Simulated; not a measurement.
# Timings for CB2O: r²SCAN, CCSD(T) and more

CB2O (SMILES O=c1bb1) has 4 atoms, and is taken here as neutral and with spin multiplicity 1. A run at the CCSD(T)/def2-TZVPP level (124 basis functions) took 19 s, on 1 thread of an Intel Xeon 6975P-C (Granite Rapids).

Neighbour distances: C–O 1.18 Å, B–C 1.59 Å, B–B 1.52 Å. Single points, run with an electronic-structure code. Hardware for each run: 1 thread of an Intel Xeon 6975P-C (Granite Rapids).
- PBE0 (def2-TZVPD, 151 functions; also forces): 1.9 s; energy −162.67541 hartree, HOMO–LUMO gap 2.72 eV, dipole 1.44 D
- CCSD(T) (def2-TZVPP, 124 functions; 4 frozen orbitals): 19 s; energy −162.53506 hartree, correlation energy −0.63298 hartree

No ratio is drawn from the two times, since the runs differ in settings.

Another geometry was used too. Neighbour distances: C–O 1.19 Å, B–C 1.52 Å, B–B 1.44 Å. Single point, run with an electronic-structure code. Settings: def2-SVP (56 functions); no search from other starts. r²SCAN-D4 took 3.6 s on 1 thread of an AMD EPYC (Zen 3). Result: energy −162.59339 hartree.

A busy host probably lengthened the run of r²SCAN-D4.

The CCSD(T)/def2-TZVPP run was launched with `dft run input.yaml --threads 1 --pin off --max-ram 2610MiB --events-out events.jsonl --progress --plain --runs-dir runs`.

Times are wall-clock times, each measured once on a shared host, where other jobs can slow it. The times of the program are those of a development build of December 2026. Unless noted, its times include a search for a lower state from other starts. Results belong to these settings; their convergence is not shown here.
